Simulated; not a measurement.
# What PBE and CCSD(T) cost for C3H6AgNS

C3H6AgNS has 12 atoms, and is taken here with a charge of +1 and with spin multiplicity 2. A run at the CCSD(T)/def2-TZVPP level (306 basis functions) took 70 s, on one NVIDIA H100 GPU and 2 threads of an AMD EPYC 7R13 (Zen 3). Every run below took under five minutes.

Neighbour distances include: Ag–S 2.29 Å, Ag–N 2.10 Å, C–S 1.82 Å, C–N 1.15 Å. Single points, computed with an electronic-structure code. Settings: unrestricted; core potential. Each run used one NVIDIA H100 GPU and 2 threads of an AMD EPYC 7R13 (Zen 3).

| Method | Basis | Energy (hartree) | Correlation energy (hartree) | Wall time | Notes |
| --- | --- | --- | --- | --- | --- |
| PBE-D4 | def2-TZVPP (306 functions) | −717.34610 | – | 9.5 s |  |
| r²SCAN-D4 | def2-TZVPP (306 functions) | −717.64326 | – | 13 s |  |
| B3LYP-D4 | def2-TZVPP (306 functions) | −717.80943 | – | 11 s |  |
| PBE0-D4 | def2-TZVPP (306 functions) | −717.37050 | – | 8.6 s |  |
| ωB97M-V | def2-TZVPP (306 functions) | −717.55027 | – | 18 s |  |
| B2PLYP | def2-TZVPP (306 functions) | −717.35941 | – | 14 s | 9 frozen orbitals |
| MP2 | def2-QZVPP (566 functions) | −716.76222 | −1.65156 | 17 s | 9 frozen orbitals |
| CCSD(T) | def2-TZVPP (306 functions) | −716.67024 | −1.58017 | 70 s | 9 frozen orbitals |

No ratio to PBE-D4/def2-TZVPP is drawn for the higher levels, because of different settings or searches for a lower state. A busy host probably lengthened the runs of B3LYP-D4/def2-TZVPP and CCSD(T)/def2-TZVPP.

The CCSD(T)/def2-TZVPP run was launched with `dft run in.yaml --threads 2 --pin off --events-out ev --progress --plain --max-ram 32768MiB --backend cuda --devices 0, --max-vram 18GiB`.

Times are wall-clock times, each measured once on a shared host, where other jobs can slow it. Other jobs may have used the GPU too. The times of the program are those of a development build of December 2026. Unless noted, its times include a search for a lower state from other starts. The results hold for the settings shown, and need not be converged.
